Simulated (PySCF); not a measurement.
# What PBE and PBE0 cost for C12H9FO

C12H9FO (SMILES Cc1ccc(C(=O)F)c2ccccc12) has 23 atoms, and is taken here as neutral and with spin multiplicity 1. An NMR calculation at the PBE0/pcSseg-1 level (283 basis functions) finished in 2.1 min in PySCF, on 1 thread of an Arm Neoverse V1. Every run below took under five minutes.

Neighbour distances: C–F 1.35 Å, C–O 1.19 Å, C–C 1.38 to 1.50 Å, C–H 1.09 to 1.10 Å. NMR calculations, computed with PySCF 2.14.0 (with in-house routines). Settings: pcSseg-1 (283 functions); density fitting. Each run used 1 thread of an Arm Neoverse V1.

| Method | Mean C shielding (ppm) | Mean H shielding (ppm) | HOMO–LUMO gap (eV) | Wall time | Notes |
| --- | --- | --- | --- | --- | --- |
| PBE | 54.5 | 24.77 | 2.95 | 2.4 min |  |
| PBE0 | 56.9 | 24.75 | 4.57 | 2.1 min | also field gradients |

No cost ratio is given, since the runs differ in settings.

Times are wall-clock times, each measured once on a shared host, where other jobs can slow it. The results hold for the settings shown, and need not be converged.
